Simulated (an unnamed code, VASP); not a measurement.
# The cost of calculations on C62O

The system is a supercell of composition C62O with a charge of −1 per cell. A relaxation of the atoms at the HSE06 level (63 atoms, 1×1×1 shifted k mesh) finished in 3.9 min in the unnamed code, on 7 threads of an Arm Neoverse V2.

Starting cell: 63 atoms, edges of 7.108 Å, angles of 90°, 5.70 Å³ per atom. Relaxation of the atoms, run with the unnamed code. Further output: populations and analysis of states. Settings: plane waves to 420 eV with PAW; a 1×1×1 shifted k mesh; spin-polarised; symmetry off. HSE06 took 3.9 min on 7 threads of an Arm Neoverse V2. Result: gap 2.68 eV, net moment 1.00 μB.

The cell is the same as at the start above. Single point with forces, stress and populations, run with VASP 6.6.1. Settings: plane waves to 520 eV with PAW (C, O); a 1×1×1 shifted k mesh; spin-polarised; symmetry off. PBEsol result: no gap, largest force 0.560 eV/Å.

The forces show that the atoms are well away from equilibrium.

The HSE06 run was launched with `dft run in.yaml --threads 7 --pin off --max-ram 13300MiB --runs-dir r --events-out ev --progress --plain`.

Times are wall-clock times, each measured once on a host shared with other jobs, which makes it rough. The times of the unnamed code are those of a development build of December 2026. With spin, its times can include a search for a lower state. Gaps lie between the cell's highest filled and lowest empty level on the k mesh. The 1×1×1 mesh is coarse, and a denser one would cost more. Some runs may not have reached the lowest state. The results hold for the settings shown, and need not be converged.
